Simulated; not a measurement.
Timings for VOF3: PBE and r²SCAN

The system is a crystal of composition VOF3. A run at the r²SCAN level (20 atoms, 4×4×2 k mesh) finished in 68 s, on 1 thread of an Intel Xeon 6975P-C (Granite Rapids). Every run below took under five minutes.

Cell: 20 atoms, space group P2_12_12_1, edges of 5.227, 5.858 and 10.116 Å, angles of 90°, 15.49 Å³ per atom. Single points with forces, stress, populations and field gradients, run with an electronic-structure code. Settings: a 4×4×2 k mesh; no spin polarisation. Each run used 1 thread of an Intel Xeon 6975P-C (Granite Rapids).

Method  Basis        Gap (eV)  Pressure (GPa)  Largest force (eV/Å)  Wall time
PBE     PAW, 420 eV  3.10      −3.6            1.151                 37 s
r²SCAN  PAW, 500 eV  3.37      −7.4            1.653                 68 s

No ratio is drawn from the two times, since the runs differ in settings. The forces show that the atoms are well away from equilibrium.

The r²SCAN run was launched with:
    dft run input.yaml --threads 1 --pin off --max-ram 2560MiB --backend cpu --events-out ev --progress --plain --runs-dir out

Each time is the wall time of a single run on a host shared with other jobs, which makes it rough. The times of the program are those of a development build of December 2026. Gaps are read on the k mesh, which can miss the band edges. The results hold for the settings shown, and need not be converged.
